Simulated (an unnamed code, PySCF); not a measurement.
# What r²SCAN cost for C4H3FN2

C4H3FN2 (SMILES Fc1ccnnc1) has 10 atoms, and is taken here as neutral and with spin multiplicity 1.

Neighbour distances include: C–F 1.34 Å, N–N 1.30 Å, C–N 1.32 Å, C–C 1.38 to 1.39 Å. Single points, computed with the unnamed code. Each one ran with 2 threads of an Intel Xeon.
- r²SCAN-D4 (def2-SVP, 113 functions; no search from other starts): 2.0 s; energy −363.05866 hartree
- HF (STO-3G, 38 functions): 0.29 s; energy −356.81153 hartree

No cost ratio is given, since the runs differ in settings.

Neighbour distances include: C–F 1.34 Å, N–N 1.30 Å, C–N 1.32 Å, C–C 1.38 to 1.39 Å. NMR calculation with field gradients and fields on a grid, computed with PySCF 2.14.0 (with in-house routines). Settings: pcSseg-1 (134 functions); density fitting; PBE0. Result: mean C shielding 38.9 ppm, mean H shielding 22.91 ppm, HOMO–LUMO gap 5.39 eV.

The r²SCAN-D4/def2-SVP run was launched with `dft run input.yaml --threads 2 --pin off --max-ram 4350MiB --events-out events.jsonl --progress --plain --runs-dir runs`.

Times are wall-clock times, each measured once on a shared host, where other jobs can slow it. The times of the unnamed code are those of a development build of December 2026. Unless noted, its times include a search for a lower state from other starts. The results hold for the settings shown, and need not be converged.
